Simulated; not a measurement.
The cost of calculations on C2H6InS

C2H6InS (SMILES [CH2][In]([CH3])[SH]) has 10 atoms, and is taken here as neutral and with spin multiplicity 4, which need not be its ground state. A run at the r²SCANh/def2-TZVP level (185 basis functions) needed 61 s, on 4 threads of an Arm Neoverse V2. Every run below took under five minutes.

Neighbour distances: In–S 2.40 Å, In–C 2.11 to 2.14 Å, S–H 1.34 Å, C–H 1.09 Å. Single points, run with an electronic-structure code. Each run used 4 threads of an Arm Neoverse V2.

Method   Basis                         Energy (hartree)  Dipole (D)  Wall time  Notes
PBE      ANO-RCC-VTZP (246 functions)  −6359.20153       –           59 s       unrestricted
r²SCAN0  def2-SVP (102 functions)      −667.67280        3.05        21 s       restricted open-shell; core potential; also forces
r²SCANh  def2-TZVP (185 functions)     −667.94105        1.12        61 s       restricted open-shell; core potential; also forces

No ratio to PBE/ANO-RCC-VTZP is drawn for r²SCAN0/def2-SVP or r²SCANh/def2-TZVP, since the runs differ in settings.

The r²SCANh/def2-TZVP run was launched with:
    dft run in.yaml --threads 4 --pin off --events-out ev --progress --plain --max-ram 10444MiB

Times are wall-clock times, each measured once on a shared host, where other jobs can slow it. The times of the program are those of a development build of December 2026. Unless noted, its times include a search for a lower state from other starts. The results hold for the settings shown, and need not be converged.
